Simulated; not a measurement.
The cost of calculations on C3Ti3

C3Ti3 has 6 atoms, and is taken here with a charge of −1 and with spin multiplicity 2. A run at the PBE0-D4/def2-TZVPD level (255 basis functions) took 2.3 min, on 4 threads of an Arm Neoverse V1.

Neighbour distances: Ti–Ti 2.49 to 3.53 Å, Ti–C 1.88 to 2.27 Å, C–C 1.44 to 1.60 Å. Single points, computed with an electronic-structure code. Settings: def2-TZVPD (255 functions); unrestricted; no search from other starts. Each one ran with 4 threads of an Arm Neoverse V1.

Method     Energy (hartree)  Wall time  Notes
PBE-D4     −2661.82568       26 s       started from an earlier run
r²SCAN-D4  −2662.42863       1.9 min    started from an earlier run
PBE0-D4    −2661.80315       2.3 min

No ratio to PBE-D4 is drawn for r²SCAN-D4 or PBE0-D4, because of different settings or a start from an earlier run. The highest filled level lies above zero in at least one run, where the extra charge is then held only by the finite basis. ⟨S²⟩ of the unrestricted determinant reaches 1.60, against 0.75 for a pure spin state.

The PBE0-D4 run was launched with:
    dft run in.yaml --threads 4 --pin off --events-out ev --progress --plain --max-ram 4787MiB

Times are wall-clock times, each measured once on a host shared with other jobs, which makes it rough. The times of the program are those of a development build of December 2026. The results hold for the settings shown, and need not be converged.
